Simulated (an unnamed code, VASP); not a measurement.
CaS: results and run times by method

The system is a crystal of composition CaS. A run at the G₀W₀@PBE level (2 atoms, 6×6×6 k mesh) needed 45 s in the unnamed code, on 2 threads of an Arm Neoverse V1.

Cell: 2 atoms, space group F-43m, edges of 4.444 Å, angles of 60°, 31.04 Å³ per atom. Single points, computed with the unnamed code. Settings: no spin polarisation.

Method      Basis                               k mesh  Gap (eV)  Pressure (GPa)  Correlation energy (eV/atom)  Wall time  Hardware                                           Notes
PBE         PAW, 420 eV                         8×8×8   3.67      0.3             –                             2.6 s      2 threads, Arm Neoverse V1                         also forces, stress, bands on a path and fields on a grid
r²SCAN      PAW, 500 eV                         6×6×6   4.14      0.0             –                             2.4 s      2 threads, Arm Neoverse V1                         also forces and stress
HF          PAW, 420 eV                         6×6×6   10.65     3.9             –                             56 s       2 threads, Arm Neoverse V1                         also forces, stress and bands on a path
HSE06       PAW, 420 eV                         6×6×6   4.64      0.2             –                             51 s       2 threads, Arm Neoverse V1                         also forces, stress and bands on a path
PBE0        PAW, 420 eV                         6×6×6   5.33      0.1             –                             49 s       2 threads, Arm Neoverse V1                         also forces, stress and bands on a path
RPA@PBE     norm-conserving potentials, 925 eV  4×4×4   –         –               −13.386                       29 min     1 × NVIDIA H100 + 1 thread, AMD EPYC 7R13 (Zen 3)  response to 463 eV, extrapolated
G₀W₀@HSE06  PAW, 420 eV                         4×4×4   5.61      –               –                             86 s       2 threads, Arm Neoverse V1                         233 empty bands; screening to 140 eV; contour deformation
G₀W₀@PBE    PAW, 420 eV                         6×6×6   4.91      –               –                             45 s       2 threads, Arm Neoverse V1                         100 empty bands; screening to 80 eV; contour deformation
G₀W₀@PBE0   PAW, 420 eV                         4×4×4   5.89      –               –                             47 s       1 × NVIDIA H100 + 1 thread, AMD EPYC 7R13 (Zen 3)  340 empty bands; screening to 180 eV; contour deformation

At the same numerical settings on the same kind of machine, PBE0 took about 0.87 times as long as HF. A ratio under one can come from fewer iterations or a quieter host. No ratio to HF is drawn for some of the others, since the runs differ in hardware or settings. The 5.61 eV of G₀W₀@HSE06 is a quasiparticle gap; its starting point has 4.64 eV. A busy host probably lengthened the run of G₀W₀@PBE0.

The cell is the same as above. Single points, computed with VASP 6.6.1. Settings: a 6×6×6 k mesh; no spin polarisation.

Method   Basis                   Gap (eV)  Pressure (GPa)  Notes
PBE      PAW (Ca_sv, S), 520 eV  3.66      0.4
r²SCAN   PAW (Ca_sv, S), 520 eV  4.13      0.2
r²SCANh  PAW (Ca_sv, S), 440 eV  4.70      0.2             also fields on a grid

From PBE to r²SCAN the gap goes from 3.66 to 4.13 eV.

The starting cell is the same as above. Relaxation of cell and atoms, computed with the unnamed code. Settings: plane waves to 420 eV with PAW; a 4×4×4 k mesh; no spin polarisation. HSE06 took 24 s on 2 threads of an Arm Neoverse V1. Result: relaxed volume 31.17 Å³/atom, gap 4.63 eV.

Starting cell: 2 atoms, space group F-43m, edges of 4.457 Å, angles of 60°, 31.30 Å³ per atom. Relaxations of cell and atoms, computed with the unnamed code. Settings: a 6×6×6 k mesh; no spin polarisation. Each one ran with 2 threads of an Arm Neoverse V1.

Method  Basis        Relaxed volume (Å³/atom)  Gap (eV)  Wall time
PBEsol  PAW, 420 eV  30.22                     3.59      2.7 s
r²SCAN  PAW, 500 eV  31.04                     4.14      7.7 s

No cost ratio is given, since the runs differ in settings.

The G₀W₀@PBE run was launched with:
    dft run input.yaml --threads 2 --pin off --max-ram 3686MiB --backend cpu --events-out ev --progress --plain --runs-dir out

Each time is the wall time of a single run on a host shared with other jobs, which makes it rough. Other jobs may have used the GPU too. The unnamed code was a development build of December 2026, and later builds may differ in speed. Gaps are read on the k mesh, which can miss the band edges. The results hold for the settings shown, and need not be converged.
